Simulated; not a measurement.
# The cost of calculations on CH4NSn

CH4NSn has 7 atoms, and is taken here with a charge of −1 and with spin multiplicity 1. A run at the r²SCAN-D4/def2-SVPD level (104 basis functions) finished in 1.9 s, on 2 threads of an Arm Neoverse V2. Every run below took under ten seconds.

Neighbour distances: C–N 1.14 Å, C–H 1.06 Å. No bond of normal length joins its 5 pieces, which come within 2.33 Å. Single points, run with an electronic-structure code. Hardware for each run: 2 threads of an Arm Neoverse V2.

| Method | Basis | Energy (hartree) | HOMO–LUMO gap (eV) | Wall time | Notes |
| --- | --- | --- | --- | --- | --- |
| r²SCAN-D4 | def2-SVPD (104 functions) | −309.35009 | 0.87 | 1.9 s | no search from other starts; core potential |
| HF | STO-3G (41 functions) | −6056.14471 | – | 0.34 s |  |

No cost ratio is given, since the runs differ in settings. The highest filled level lies above zero in at least one run, where the extra charge is then held only by the finite basis.

The r²SCAN-D4/def2-SVPD run was launched with `dft run input.yaml --threads 2 --pin off --max-ram 4350MiB --events-out events.jsonl --progress --plain --runs-dir runs`.

Times are wall-clock times, each measured once on a shared host, where other jobs can slow it. The program was a development build of December 2026, and later builds may differ in speed. Unless noted, its times include a search for a lower state from other starts. Results belong to these settings; their convergence is not shown here.
